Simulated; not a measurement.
# Ta2CN4: results and run times by method

The system is a crystal of composition Ta2CN4. A run at the r²SCAN level (7 atoms, 12×12×4 k mesh) finished in 21 s, on 1 thread of an Arm Neoverse V2. Every run below took under five minutes.

Cell: 7 atoms, space group P-3m1, edges of 3.522, 3.522 and 7.697 Å, angles of 90°, 90° and 120°, 11.81 Å³ per atom. Single points with forces and stress, computed with an electronic-structure code. Settings: a 12×12×4 k mesh; no spin polarisation. Each one ran with 1 thread of an Arm Neoverse V2.

| Method | Basis | Gap (eV) | Pressure (GPa) | Largest force (eV/Å) | Wall time | Notes |
| --- | --- | --- | --- | --- | --- | --- |
| PBE | PAW, 420 eV | none | 0.0 | 0.002 | 99 s | also bands on a path, DOS, Bader charges, populations and fields on a grid |
| r²SCAN | PAW, 500 eV | none | −4.4 | 0.557 | 21 s |  |

No cost ratio is given, since the runs differ in settings.

The r²SCAN run was launched with `dft run input.yaml --threads 1 --pin off --max-ram 2560MiB --backend cpu --events-out ev --progress --plain --runs-dir out`.

Times are wall-clock times, each measured once on a shared host, where other jobs can slow it. The program was a development build of December 2026, and later builds may differ in speed. Results belong to these settings; their convergence is not shown here.
